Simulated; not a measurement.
# How long does CCSD(T) take for NHSeO?

NHSeO (SMILES O=[NH+][Se-]) has 4 atoms, and is taken here as neutral and with spin multiplicity 1. A run at the CCSD(T)/def2-TZVPP level (124 basis functions) finished in 37 s, on 1 thread of an AMD EPYC (Zen 3). Every run below took under a minute.

Neighbour distances: N–Se 1.74 Å, N–O 1.23 Å, N–H 1.04 Å. Single points, computed with an electronic-structure code. Each one ran with 1 thread of an AMD EPYC (Zen 3).

| Method | Basis | Energy (hartree) | Wall time | Notes |
| --- | --- | --- | --- | --- |
| r²SCAN-D4 | def2-SVP (65 functions) | −2531.57952 | 1.8 s | no search from other starts |
| HF | STO-3G (29 functions) | −2501.59073 | 0.43 s |  |

No cost ratio is given, since the runs differ in settings.

Another geometry was used too. Neighbour distances: N–Se 1.82 Å, N–O 1.22 Å, N–H 1.05 Å. Single point, computed with an electronic-structure code. Settings: def2-TZVPP (124 functions). CCSD(T) (11 frozen orbitals) took 37 s on 1 thread of an AMD EPYC (Zen 3). Result: energy −2530.43163 hartree, correlation energy −0.76371 hartree.

The CCSD(T)/def2-TZVPP run was launched with `dft run input.yaml --threads 1 --pin off --max-ram 2610MiB --events-out events.jsonl --progress --plain --runs-dir runs`.

Each time is the wall time of a single run on a host shared with other jobs, which makes it rough. The times of the program are those of a development build of December 2026. Unless noted, its times include a search for a lower state from other starts. Results belong to these settings; their convergence is not shown here.
